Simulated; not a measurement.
# How long does r²SCAN take for ScBr2?

The system is a crystal of composition ScBr2. A relaxation of cell and atoms at the r²SCAN level (6 atoms, 6×6×10 k mesh) finished in 6.0 min, on 1 thread of an Arm Neoverse V1. Every run below took under ten minutes.

Starting cell: 6 atoms, space group P4_2/mnm, edges of 6.720, 6.720 and 3.755 Å, angles of 90°, 28.27 Å³ per atom. Relaxations of cell and atoms, run with an electronic-structure code. Further output: populations. Settings: a 6×6×10 k mesh; spin-polarised.

| Method | Basis | Relaxed volume (Å³/atom) | Gap (eV) | Net moment (μB) | Wall time | Hardware |
| --- | --- | --- | --- | --- | --- | --- |
| PBE-D3(BJ) | PAW, 420 eV | 27.13 | none | 1.51 | 7.4 min | 1 thread, Arm Neoverse N1 |
| r²SCAN | PAW, 500 eV | 28.10 | none | 2.00 | 6.0 min | 1 thread, Arm Neoverse V1 |

No cost ratio is given, since the runs differ in hardware and settings.

The r²SCAN run was launched with `dft run input.yaml --threads 1 --pin off --max-ram 2560MiB --backend cpu --events-out ev --progress --plain --runs-dir out`.

Each time is the wall time of a single run on a shared host, where other jobs can slow it. The program was a development build of December 2026, and later builds may differ in speed. With spin, its times can include a search for a lower state. Some runs may not have reached the lowest state. Results belong to these settings; their convergence is not shown here.
